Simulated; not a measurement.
MgZnSiO: results and run times by method

MgZnSiO (SMILES [O]1[Mg][Zn][Si]1) has 4 atoms, and is taken here as neutral and with spin multiplicity 1. A run at the CCSD(T)/def2-TZVP level (148 basis functions) needed 2.3 min, on 1 thread of an Arm Neoverse V1.

Neighbour distances: Zn–Si 2.67 Å, Mg–Zn 2.77 Å, Si–O 1.60 Å, Mg–O 2.02 Å. Single points, computed with an electronic-structure code. Each run used 1 thread of an Arm Neoverse V1.

Method   Basis                       Energy (hartree)  Correlation energy (hartree)  HOMO–LUMO gap (eV)  Dipole (D)  Wall time  Notes
PBE0     def2-TZVPD (169 functions)  −2343.70081       –                             2.25                0.97        12 s       also forces
CCSD(T)  def2-TZVP (148 functions)   −2342.42699       −1.17528                      –                   –           2.3 min    12 frozen orbitals

No ratio is drawn from the two times, since the runs differ in settings.

Another geometry was used too. Neighbour distances: Zn–Si 2.49 Å, Mg–Zn 2.70 Å, Si–O 1.56 Å, Mg–O 1.96 Å. Single point, run with an electronic-structure code. Settings: def2-SVP (81 functions); no search from other starts. r²SCAN-D4 took 3.6 s on 1 thread of an Arm Neoverse V1. Result: energy −2343.62079 hartree.

The CCSD(T)/def2-TZVP run was launched with:
    dft run input.yaml --threads 1 --pin off --max-ram 2610MiB --events-out events.jsonl --progress --plain --runs-dir runs

Each time is the wall time of a single run on a host shared with other jobs, which makes it rough. The times of the program are those of a development build of December 2026. Unless noted, its times include a search for a lower state from other starts. The results hold for the settings shown, and need not be converged.
